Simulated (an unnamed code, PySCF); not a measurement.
# What PBE and MP2 cost for SF6

SF6 has 7 atoms, and is taken here with a charge of −1 and with spin multiplicity 2.

Neighbour distances at the start: S–F 1.72 Å. Geometry optimisations, run with the unnamed code. Settings: def2-TZVPD (286 functions); unrestricted.

| Method | Energy (hartree) | Correlation energy (hartree) | Wall time | Hardware | Notes |
| --- | --- | --- | --- | --- | --- |
| LDA | −992.44428 | – | 9.8 s | 4 threads, Intel Xeon Platinum 8488C (Sapphire Rapids) |  |
| PBE | −996.84860 | – | 15 s | 4 threads, Intel Xeon 6975P-C (Granite Rapids) |  |
| r²SCAN | −997.28796 | – | 26 s | 4 threads, Intel Xeon 6975P-C (Granite Rapids) |  |
| HF | −994.31436 | – | 47 s | 4 threads, Intel Xeon Platinum 8375C (Ice Lake) |  |
| B3LYP | −997.55250 | – | 40 s | 4 threads, Intel Xeon Platinum 8488C (Sapphire Rapids) |  |
| PBE0 | −996.82952 | – | 54 s | 4 threads, Intel Xeon Platinum 8259CL (Cascade Lake) |  |
| ωB97X-V | −997.26353 | – | 93 s | 4 threads, Intel Xeon Platinum 8488C (Sapphire Rapids) |  |
| B2PLYP | −997.09658 | – | 2.1 min | 4 threads, Intel Xeon 6975P-C (Granite Rapids) | 11 frozen orbitals |
| MP2 | −996.11095 | −1.79961 | 1.9 min | 4 threads, Intel Xeon 6975P-C (Granite Rapids) | 11 frozen orbitals |

No ratio to PBE is drawn for the higher levels, because of different hardware or possibly different numbers of steps.

Neighbour distances: S–F 1.72 Å. Single points, run with the unnamed code. Settings: def2-SVP (102 functions); unrestricted. Each run used 1 thread of an Arm Neoverse V2.

| Method | Energy (hartree) | Correlation energy (hartree) | Wall time | Notes |
| --- | --- | --- | --- | --- |
| PBE | −995.87621 | – | 5.4 s |  |
| CCSD(T) | −994.70648 | −1.35163 | 53 s | 11 frozen orbitals |

No cost ratio is given, since the runs differ in settings.

Another geometry was used too. Neighbour distances: S–F 1.71 Å. Single points, run with PySCF 2.14.0. Settings: def2-TZVPPD (291 functions); unrestricted; density fitting. Each one ran with 2 threads of an Intel Xeon Platinum 8488C (Sapphire Rapids).

| Method | Energy (hartree) | Correlation energy (hartree) | Notes |
| --- | --- | --- | --- |
| PBE-D4 | −996.85164 | – |  |
| ωB97M-V | −997.37817 | – |  |
| B2PLYP | −997.09678 | – | 11 frozen orbitals |
| MP2 | −996.11258 | −1.80236 | 11 frozen orbitals |

The highest filled level lies above zero in at least one run, where the extra charge is then held only by the finite basis.

The MP2/def2-TZVPPD run was launched with `python input.py`.

Each time is the wall time of a single run on a shared host, where other jobs can slow it. The times of the unnamed code are those of a development build of December 2026. Unless noted, its times include a search for a lower state from other starts. Results belong to these settings; their convergence is not shown here.
